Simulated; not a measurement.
# The cost of calculations on BaPtGe

The system is a crystal of composition BaPtGe. A relaxation of cell and atoms at the r²SCAN level (12 atoms, 6×6×6 k mesh) finished in 65 s, on 8 threads of an Intel Xeon 6975P-C (Granite Rapids). Every run below took under five minutes.

Starting cell: 12 atoms, space group P2_13, edges of 6.747 Å, angles of 90°, 25.59 Å³ per atom. Relaxations of cell and atoms, run with an electronic-structure code. Settings: a 6×6×6 k mesh; no spin polarisation.
- PBE (plane waves to 420 eV with PAW): 2.1 min on 4 threads of an Intel Xeon at 2.7 GHz; relaxed volume 26.66 Å³/atom, no gap
- r²SCAN (plane waves to 500 eV with PAW): 65 s on 8 threads of an Intel Xeon 6975P-C (Granite Rapids); relaxed volume 26.11 Å³/atom, no gap

No ratio is drawn from the two times, since the runs differ in hardware and settings.

The r²SCAN run was launched with `dft run input.yaml --threads 8 --pin off --max-ram 22528MiB --backend cpu --events-out ev --progress --plain --runs-dir out`.

Each time is the wall time of a single run on a shared host, where other jobs can slow it. The times of the program are those of a development build of December 2026. The results hold for the settings shown, and need not be converged.
